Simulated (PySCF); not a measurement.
# The cost of calculations on C5H12OSi

C5H12OSi (SMILES COC1CCC[SiH2]1) has 19 atoms, and is taken here as neutral and with spin multiplicity 1. An NMR calculation at the PBE0/6-311G** level (206 basis functions) finished in 26 s in PySCF, on 1 thread of an Intel Xeon Platinum 8581C (Emerald Rapids). Every run below took under a minute.

Neighbour distances include: Si–C 1.91 to 1.92 Å, C–O 1.40 to 1.42 Å, C–C 1.53 to 1.54 Å, Si–H 1.46 to 1.47 Å. NMR calculations, run with PySCF 2.14.0 (with in-house routines). Settings: density fitting. Hardware for each run: 1 thread of an Intel Xeon Platinum 8581C (Emerald Rapids).

| Method | Basis | Mean C shielding (ppm) | Mean H shielding (ppm) | HOMO–LUMO gap (eV) | Wall time | Notes |
| --- | --- | --- | --- | --- | --- | --- |
| CAM-B3LYP | STO-3G (51 functions) | 199.0 | 31.68 | 13.74 | 7.4 s | continuum solvent, cyclohexane; also field gradients |
| LC-ωPBE | IGLO-II (239 functions) | 152.0 | 29.56 | 13.04 | 39 s | also field gradients |
| PBE0 | 6-311G** (206 functions) | 147.3 | 29.38 | 7.90 | 26 s |  |

No ratio to CAM-B3LYP/STO-3G is drawn for LC-ωPBE/IGLO-II or PBE0/6-311G**, since the runs differ in settings.

Times are wall-clock times, each measured once on a host shared with other jobs, which makes it rough. Results belong to these settings; their convergence is not shown here.
